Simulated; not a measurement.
# Timings for TiSiO4: PBE, HSE06 and more

The system is a crystal of composition TiSiO4. A run at the HSE06 level (6 atoms, 4×4×6 k mesh) took 33 s, on 4 threads of an Intel Xeon Platinum 8581C (Emerald Rapids). Every run below took under a minute.

Cell: 6 atoms, space group Cmmm, edges of 4.423, 4.423 and 2.788 Å, angles of 90°, 90° and 89.4°, 9.09 Å³ per atom. Single points with forces, stress and bands on a path, run with an electronic-structure code. Settings: no spin polarisation. Hardware for each run: 4 threads of an Intel Xeon Platinum 8581C (Emerald Rapids).
- PBE (plane waves to 420 eV with PAW; 6×6×10 mesh): 1.8 s; gap 1.11 eV, pressure 7.1 GPa, largest force 0.165 eV/Å
- r²SCAN (plane waves to 500 eV with PAW; 6×6×10 mesh): 3.5 s; gap 1.49 eV, pressure 0.0 GPa, largest force 0.001 eV/Å
- HSE06 (plane waves to 420 eV with PAW; 4×4×6 mesh; also fields on a grid): 33 s; gap 2.67 eV, pressure −2.5 GPa, largest force 0.305 eV/Å
- PBE0 (plane waves to 420 eV with PAW; 4×4×6 mesh): 32 s; gap 3.44 eV, pressure −2.6 GPa, largest force 0.313 eV/Å

No ratio to PBE is drawn for r²SCAN, HSE06 or PBE0, since the runs differ in settings.

Starting cell: 6 atoms, space group Cmmm, edges of 4.474, 4.474 and 2.803 Å, angles of 90°, 90° and 89.4°, 9.35 Å³ per atom. Relaxations of cell and atoms, computed with an electronic-structure code. Settings: a 6×6×8 k mesh; no spin polarisation. Hardware for each run: 4 threads of an Intel Xeon Platinum 8581C (Emerald Rapids).
- PBEsol (plane waves to 420 eV with PAW): 9.1 s; relaxed volume 9.10 Å³/atom, gap 1.08 eV
- r²SCAN (plane waves to 500 eV with PAW): 12 s; relaxed volume 9.09 Å³/atom, gap 1.49 eV

No cost ratio is given, since the runs differ in settings.

The HSE06 run was launched with `dft run input.yaml --threads 4 --pin off --max-ram 6451MiB --backend cpu --events-out ev --progress --plain --runs-dir out`.

Times are wall-clock times, each measured once on a shared host, where other jobs can slow it. The program was a development build of December 2026, and later builds may differ in speed. Gaps are read on the k mesh, which can miss the band edges. The results hold for the settings shown, and need not be converged.
